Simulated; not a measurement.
# BSiH4OCl3 at 2 levels of theory: results, times and hardware

BSiH4OCl3 (SMILES Cl[BH2-][OH+][SiH](Cl)Cl) has 10 atoms, and is taken here as neutral and with spin multiplicity 3, which need not be its ground state. A run at the PBE0/def2-SVPD level (180 basis functions) needed 41 s, on 2 threads of an Intel Xeon Platinum 8175M (Skylake).

Neighbour distances include: Si–Cl 2.03 to 2.05 Å, B–Cl 1.84 Å, Si–O 1.72 Å, B–O 1.64 Å. Single point, run with an electronic-structure code. Settings: def2-SVPD (180 functions); unrestricted. PBE0 took 41 s on 2 threads of an Intel Xeon Platinum 8175M (Skylake). Result: energy −1771.24408 hartree.

Another geometry was used too. Neighbour distances include: Si–Cl 1.99 to 2.04 Å, B–Cl 1.82 Å, Si–O 1.69 Å, B–O 1.60 Å. Single point, run with an electronic-structure code. Settings: def2-SVP (120 functions); unrestricted; no search from other starts. r²SCAN-D4 took 12 s on 2 threads of an Intel Xeon Platinum 8175M (Skylake). Result: energy −1771.73457 hartree.

The PBE0/def2-SVPD run was launched with `dft run input.yaml --threads 2 --pin off --max-ram 5220MiB --events-out events.jsonl --progress --plain --runs-dir runs`.

Each time is the wall time of a single run on a shared host, where other jobs can slow it. The times of the program are those of a development build of December 2026. Unless noted, its times include a search for a lower state from other starts. The results hold for the settings shown, and need not be converged.
